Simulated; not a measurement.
# CH4Cl2OSSn at 8 levels of theory: results, times and hardware

CH4Cl2OSSn (SMILES C[O][Sn]([SH])([Cl])[Cl]) has 10 atoms, and is taken here as neutral and with spin multiplicity 1. A run at the CCSD(T)/def2-TZVPP level (294 basis functions) finished in 12 s, on one NVIDIA H100 GPU and 2 threads of an AMD EPYC 7R13 (Zen 3). Every run below took under a minute.

Neighbour distances include: Sn–Cl 2.31 Å, Sn–S 2.36 Å, Sn–O 1.94 Å, C–O 1.42 Å. Single points, run with an electronic-structure code. Settings: core potential. Hardware for each run: one NVIDIA H100 GPU and 2 threads of an AMD EPYC 7R13 (Zen 3).

| Method | Basis | Energy (hartree) | Correlation energy (hartree) | HOMO–LUMO gap (eV) | Dipole (D) | Wall time | Notes |
| --- | --- | --- | --- | --- | --- | --- | --- |
| PBE-D4 | def2-TZVPP (294 functions) | −1648.17692 | – | 3.55 | 1.65 | 7.0 s | also forces |
| r²SCAN-D4 | def2-TZVPP (294 functions) | −1648.78818 | – | 4.08 | 1.69 | 5.5 s | also forces |
| B3LYP-D4 | def2-TZVPP (294 functions) | −1648.98692 | – | 5.30 | 1.59 | 3.5 s | also forces |
| PBE0-D4 | def2-TZVPP (294 functions) | −1648.29540 | – | 5.86 | – | 4.5 s |  |
| ωB97X-V | def2-TZVPP (294 functions) | −1648.59921 | – | 10.39 | – | 5.5 s |  |
| B2PLYP | def2-TZVPP (294 functions) | −1648.16925 | – | – | – | 5.5 s | 21 frozen orbitals |
| MP2 | def2-QZVPP (526 functions) | −1646.78815 | −1.57985 | – | – | 7.5 s | 21 frozen orbitals |
| CCSD(T) | def2-TZVPP (294 functions) | −1646.54520 | −1.38243 | – | – | 12 s | 21 frozen orbitals |

No ratio to PBE-D4/def2-TZVPP is drawn for the higher levels, because of different settings or a GPU on a shared host.

The CCSD(T)/def2-TZVPP run was launched with `dft run in.yaml --threads 2 --pin off --events-out ev --progress --plain --max-ram 32768MiB --backend cuda --devices 0, --max-vram 18GiB`.

Each time is the wall time of a single run on a shared host, where other jobs can slow it. Other jobs may have used the GPU too. The program was a development build of December 2026, and later builds may differ in speed. Unless noted, its times include a search for a lower state from other starts. The results hold for the settings shown, and need not be converged.
